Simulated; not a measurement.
What HF and r²SCAN cost for C6H6Se

C6H6Se (SMILES C#CC1=C[Se]CC1) has 13 atoms, and is taken here as neutral and with spin multiplicity 1. A run at the r²SCAN-D4/def2-SVP level (146 basis functions) took 1.8 s, on 4 threads of an Intel Xeon Platinum 8175M (Skylake). Every run below took under ten seconds.

Neighbour distances: C–Se 1.88 to 1.98 Å, C–C 1.20 to 1.53 Å, C–H 1.05 to 1.10 Å. Single points, computed with an electronic-structure code. Each run used 4 threads of an Intel Xeon Platinum 8175M (Skylake).

Method     Basis                     Energy (hartree)  Wall time  Notes
r²SCAN-D4  def2-SVP (146 functions)  −2633.10495       1.8 s      no search from other starts
HF         STO-3G (54 functions)     −2601.38454       0.34 s

No cost ratio is given, since the runs differ in settings.

The r²SCAN-D4/def2-SVP run was launched with:
    dft run input.yaml --threads 4 --pin off --max-ram 7830MiB --events-out events.jsonl --progress --plain --runs-dir runs

Each time is the wall time of a single run on a host shared with other jobs, which makes it rough. The times of the program are those of a development build of December 2026. Unless noted, its times include a search for a lower state from other starts. Results belong to these settings; their convergence is not shown here.
